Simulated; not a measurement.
# C2H5BClF at 8 levels of theory: results, times and hardware

C2H5BClF (SMILES CB(F)CCl) has 10 atoms, and is taken here as neutral and with spin multiplicity 1. A run at the CCSD(T)/def2-TZVPP level (236 basis functions) took 99 s, on 4 threads of an Arm Neoverse V2. Every run below took under five minutes.

Neighbour distances: C–Cl 1.80 Å, B–F 1.33 Å, B–C 1.56 to 1.58 Å, C–H 1.09 to 1.10 Å. Single points, computed with an electronic-structure code. Each one ran with 4 threads of an Arm Neoverse V2.

| Method | Basis | Energy (hartree) | Correlation energy (hartree) | HOMO–LUMO gap (eV) | Dipole (D) | Wall time | Notes |
| --- | --- | --- | --- | --- | --- | --- | --- |
| PBE-D4 | def2-TZVPP (236 functions) | −663.85249 | – | 5.05 | 1.86 | 1.8 s | also forces |
| r²SCAN-D4 | def2-TZVPP (236 functions) | −664.14801 | – | 5.69 | 1.98 | 3.7 s | also forces |
| PBE0-D4 | def2-TZVPP (236 functions) | −663.90980 | – | 7.50 | – | 2.1 s |  |
| ωB97M-V | def2-TZVPP (236 functions) | −664.18143 | – | 11.81 | 1.98 | 8.0 s | also forces |
| ωB97X-V | def2-TZVPP (236 functions) | −664.15552 | – | 12.19 | – | 5.5 s |  |
| B2PLYP | def2-TZVPP (236 functions) | −664.00114 | – | – | – | 4.2 s | 9 frozen orbitals |
| MP2 | def2-QZVPP (448 functions) | −663.41723 | −0.95333 | – | – | 15 s | 9 frozen orbitals |
| CCSD(T) | def2-TZVPP (236 functions) | −663.40328 | −0.96122 | – | – | 99 s | 9 frozen orbitals |

With matching settings and hardware, r²SCAN-D4/def2-TZVPP took about 2.1 times as long as PBE-D4/def2-TZVPP, and ωB97M-V/def2-TZVPP about 4.5 times. No ratio to PBE-D4/def2-TZVPP is drawn for the other higher levels, since the runs differ in settings.

The CCSD(T)/def2-TZVPP run was launched with `dft run in.yaml --threads 4 --pin off --events-out ev --progress --plain --max-ram 10444MiB`.

Times are wall-clock times, each measured once on a host shared with other jobs, which makes it rough. The program was a development build of December 2026, and later builds may differ in speed. Unless noted, its times include a search for a lower state from other starts. The results hold for the settings shown, and need not be converged.
